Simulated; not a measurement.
# The cost of calculations on C6H6O2

C6H6O2 (SMILES Oc1ccccc1O) has 14 atoms, and is taken here as neutral and with spin multiplicity 3, which need not be its ground state. A run at the HSE06-D4/ANO-RCC-VTZP level (324 basis functions) took 21 s, on one NVIDIA H100 GPU and 2 threads of an AMD EPYC 7R13 (Zen 3).

Neighbour distances: C–O 1.35 to 1.37 Å, C–C 1.38 to 1.40 Å, O–H 0.96 Å, C–H 1.08 to 1.09 Å. Single point with forces, run with an electronic-structure code. Settings: ANO-RCC-VTZP (324 functions); unrestricted. HSE06-D4 took 21 s on one NVIDIA H100 GPU and 2 threads of an AMD EPYC 7R13 (Zen 3). Result: energy −382.46651 hartree, dipole 2.02 D.

Another geometry was used too. Neighbour distances: C–O 1.37 Å, C–C 1.38 to 1.40 Å, O–H 0.97 Å, C–H 1.08 Å. Single point, computed with an electronic-structure code. Settings: def2-SVP (142 functions); unrestricted; no search from other starts. r²SCAN-D4 took 31 s on 2 threads of an AMD EPYC (Zen 3). Result: energy −382.04856 hartree.

The HSE06-D4/ANO-RCC-VTZP run was launched with `dft run in.yaml --threads 2 --pin off --events-out ev --progress --plain --max-ram 22528MiB --backend cuda --devices 0, --max-vram 18GiB`.

Times are wall-clock times, each measured once on a host shared with other jobs, which makes it rough. Other jobs may have used the GPU too. The program was a development build of December 2026, and later builds may differ in speed. Unless noted, its times include a search for a lower state from other starts. The results hold for the settings shown, and need not be converged.
